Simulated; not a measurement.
# CH6LiOSi: results and run times by method

CH6LiOSi has 10 atoms, and is taken here with a charge of +1 and with spin multiplicity 1. A run at the CCSD(T)/def2-TZVPP level (207 basis functions) finished in 62 s, on 2 threads of an Arm Neoverse V2. Every run below took under five minutes.

Neighbour distances include: Si–O 1.73 Å, Si–C 1.85 Å, Li–O 1.80 Å, Si–H 1.48 Å. Single points, run with an electronic-structure code. Settings: def2-TZVPP (207 functions). Hardware for each run: 2 threads of an Arm Neoverse V2.
- PBE-D4: 2.5 s; energy −413.56827 hartree
- r²SCAN-D4: 4.4 s; energy −413.79311 hartree
- B3LYP-D4: 3.2 s; energy −413.92995 hartree
- PBE0-D4: 3.3 s; energy −413.61450 hartree, HOMO–LUMO gap 8.05 eV
- ωB97M-V: 11 s; energy −413.80255 hartree
- CCSD(T) (7 frozen orbitals): 62 s; energy −413.20949 hartree, correlation energy −0.63897 hartree

On like hardware and at like settings, r²SCAN-D4 took about 1.7 times as long as PBE-D4, ωB97M-V about 4.2 times and CCSD(T) about 25 times.

The CCSD(T) run was launched with `dft run in.yaml --threads 2 --pin off --events-out ev --progress --plain --max-ram 4352MiB`.

Each time is the wall time of a single run on a shared host, where other jobs can slow it. The times of the program are those of a development build of December 2026. Unless noted, its times include a search for a lower state from other starts. Results belong to these settings; their convergence is not shown here.
